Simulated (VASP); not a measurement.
# PdNiGe6 at 2 levels of theory: results, times and hardware

The system is a crystal of composition PdNiGe6. A run at the r²SCAN level (8 atoms, 8×8×4 k mesh) needed 17 min in VASP, with 1 MPI rank on an Intel Xeon.

Cell: 8 atoms, space group P4/mmm, edges of 4.213, 4.213 and 7.661 Å, angles of 90°, 17.00 Å³ per atom. Single points with forces and stress, run with VASP 6.6.1. Settings: an 8×8×4 k mesh; no spin polarisation.
- PBE (plane waves to 600 eV with PAW (Ge_d, Ni, Pd)): 6.8 min with 1 MPI rank on an AMD EPYC (Zen 5); no gap, pressure 0.1 GPa, largest force 0.003 eV/Å
- r²SCAN (plane waves to 660 eV with PAW (Ge_d, Ni, Pd); also fields on a grid): 17 min with 1 MPI rank on an Intel Xeon; no gap, pressure −2.9 GPa, largest force 0.029 eV/Å

No cost ratio is given, since the runs differ in hardware and settings. The time of r²SCAN includes a first step with PBE, which took 4.9 min.

Each step of the r²SCAN run was launched with `mpirun -np 1 vasp_std > vasp.out`.

Each time is the wall time of a single run on a shared host, where other jobs can slow it. The results hold for the settings shown, and need not be converged.
